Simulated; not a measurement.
C4H15AlN2OSi: results and run times by method

C4H15AlN2OSi has 24 atoms, and is taken here as neutral and with spin multiplicity 1. A run at the CCSD(T)/def2-TZVPP level took 35 s, on one NVIDIA H100 GPU and 4 threads of an AMD EPYC 7R13 (Zen 3). Every run below took under a minute.

Neighbour distances include: Si–O 1.64 Å, Al–O 1.70 Å, Al–N 1.78 Å, C–N 1.44 Å. Single points, computed with an electronic-structure code. Settings: def2-TZVPP. Each run used one NVIDIA H100 GPU and 4 threads of an AMD EPYC 7R13 (Zen 3).

Method     Energy (hartree)  Dipole (D)  Wall time  Notes
PBE-D4     −877.68215        1.35        2.5 s      also forces
r²SCAN-D4  −878.15511        1.34        3.1 s      also forces
B3LYP-D4   −878.49566        1.29        2.6 s      also forces
PBE0-D4    −877.77104        1.29        3.0 s      also forces
ωB97M-V    −878.20296        1.29        4.6 s      also forces
PBE-QIDH   −877.54145        –           4.0 s
MP2        −876.68741        –           1.9 s
CCSD(T)    −876.83211        –           35 s

No ratio to PBE-D4 is drawn for the higher levels, because of different settings or a GPU on a shared host.

Times are wall-clock times, each measured once on a shared host, where other jobs can slow it. Other jobs may have used the GPU too. The times of the program are those of a development build of December 2026. Unless noted, its times include a search for a lower state from other starts. Results belong to these settings; their convergence is not shown here.
